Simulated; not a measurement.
# The cost of calculations on VZn3

The system is a crystal of composition VZn3. A relaxation of cell and atoms at the r²SCAN level (4 atoms, 12×12×12 k mesh) finished in 98 s, on 1 thread of an Arm Neoverse V1. Every run below took under five minutes.

Starting cell: 4 atoms, space group Pm-3m, edges of 3.823 Å, angles of 90°, 13.97 Å³ per atom. Relaxations of cell and atoms, run with an electronic-structure code. Settings: a 12×12×12 k mesh; no spin polarisation.
- PBE-D3(BJ) (plane waves to 420 eV with PAW): 32 s on 1 thread of an Arm Neoverse V2; relaxed volume 13.31 Å³/atom, no gap
- r²SCAN (plane waves to 500 eV with PAW): 98 s on 1 thread of an Arm Neoverse V1; relaxed volume 13.50 Å³/atom, no gap

No cost ratio is given, since the runs differ in hardware and settings.

The r²SCAN run was launched with `dft run input.yaml --threads 1 --pin off --max-ram 2560MiB --backend cpu --events-out ev --progress --plain --runs-dir out`.

Each time is the wall time of a single run on a host shared with other jobs, which makes it rough. The program was a development build of December 2026, and later builds may differ in speed. Results belong to these settings; their convergence is not shown here.
